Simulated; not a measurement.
# Nb3N2: results and run times by method

The system is a crystal of composition Nb3N2. A run at the r²SCAN level (5 atoms, 12×12×12 k mesh) took 1.7 min, on 1 thread of an Intel Xeon at 2.5 GHz (Skylake/Cascade Lake).

Cell: 5 atoms, space group Immm, edges of 5.334 Å, angles of 146.5°, 131.2° and 60.5°, 12.48 Å³ per atom. Single points with forces and stress, run with an electronic-structure code. Settings: a 12×12×12 k mesh; no spin polarisation. Hardware for each run: 1 thread of an Intel Xeon at 2.5 GHz (Skylake/Cascade Lake).

| Method | Basis | Gap (eV) | Pressure (GPa) | Largest force (eV/Å) | Wall time | Notes |
| --- | --- | --- | --- | --- | --- | --- |
| PBE | PAW, 420 eV | none | 0.0 | 0.001 | 4.1 min | also bands on a path, DOS, Bader charges, populations and fields on a grid |
| r²SCAN | PAW, 500 eV | none | −1.8 | 0.266 | 1.7 min |  |

No ratio is drawn from the two times, since the runs differ in settings.

The r²SCAN run was launched with `dft run input.yaml --threads 1 --pin off --max-ram 2560MiB --backend cpu --events-out ev --progress --plain --runs-dir out`.

Each time is the wall time of a single run on a shared host, where other jobs can slow it. The times of the program are those of a development build of December 2026. Results belong to these settings; their convergence is not shown here.
